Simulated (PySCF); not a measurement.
# Timings for C3H2ClOP: PBE, PBE0 and more

C3H2ClOP (SMILES Clc1occp1) has 8 atoms, and is taken here as neutral and with spin multiplicity 1. An NMR calculation at the PBE0/pcSseg-1 level (126 basis functions) needed 7.6 s in PySCF, on 1 thread of an Intel Xeon 6975P-C (Granite Rapids). Every run below took under a minute.

Neighbour distances include: C–Cl 1.71 Å, C–P 1.72 to 1.77 Å, C–O 1.34 Å, C–C 1.35 Å. NMR calculations, computed with PySCF 2.14.0 (with in-house routines). Settings: density fitting. Each run used 1 thread of an Intel Xeon 6975P-C (Granite Rapids).

| Method | Basis | Mean C shielding (ppm) | Mean H shielding (ppm) | HOMO–LUMO gap (eV) | Wall time | Notes |
| --- | --- | --- | --- | --- | --- | --- |
| PBE | pcSseg-1 (126 functions) | 27.1 | 24.13 | 3.83 | 15 s |  |
| CAM-B3LYP | aug-pcSseg-1 (188 functions) | 18.5 | 24.13 | 7.75 | 20 s | also field gradients |
| PBE0 | pcSseg-1 (126 functions) | 27.7 | 24.11 | 5.64 | 7.6 s | also field gradients |

No ratio to PBE/pcSseg-1 is drawn for CAM-B3LYP/aug-pcSseg-1 or PBE0/pcSseg-1, since the runs differ in settings.

Times are wall-clock times, each measured once on a host shared with other jobs, which makes it rough. Results belong to these settings; their convergence is not shown here.
